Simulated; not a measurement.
# C2HF2N at 2 levels of theory: results, times and hardware

C2HF2N (SMILES N#CC(F)F) has 6 atoms, and is taken here as neutral and with spin multiplicity 3, which need not be its ground state. A run at the HSE06-D4/def2-TZVPP level (169 basis functions) took 5.5 s, on 4 threads of an Intel Xeon Platinum 8488C (Sapphire Rapids).

Neighbour distances: C–F 1.34 Å, C–N 1.15 Å, C–C 1.48 Å, C–H 1.09 Å. Single points, computed with an electronic-structure code. Settings: unrestricted. Each run used 4 threads of an Intel Xeon Platinum 8488C (Sapphire Rapids).

| Method | Basis | Energy (hartree) | Wall time |
| --- | --- | --- | --- |
| RPBE | cc-pVDZ (75 functions) | −330.97104 | 3.5 s |
| HSE06-D4 | def2-TZVPP (169 functions) | −330.76319 | 5.5 s |

No cost ratio is given, since the runs differ in settings.

The HSE06-D4/def2-TZVPP run was launched with `dft run in.yaml --threads 4 --pin off --events-out ev --progress --plain --max-ram 10444MiB`.

Times are wall-clock times, each measured once on a host shared with other jobs, which makes it rough. The times of the program are those of a development build of December 2026. Unless noted, its times include a search for a lower state from other starts. The results hold for the settings shown, and need not be converged.
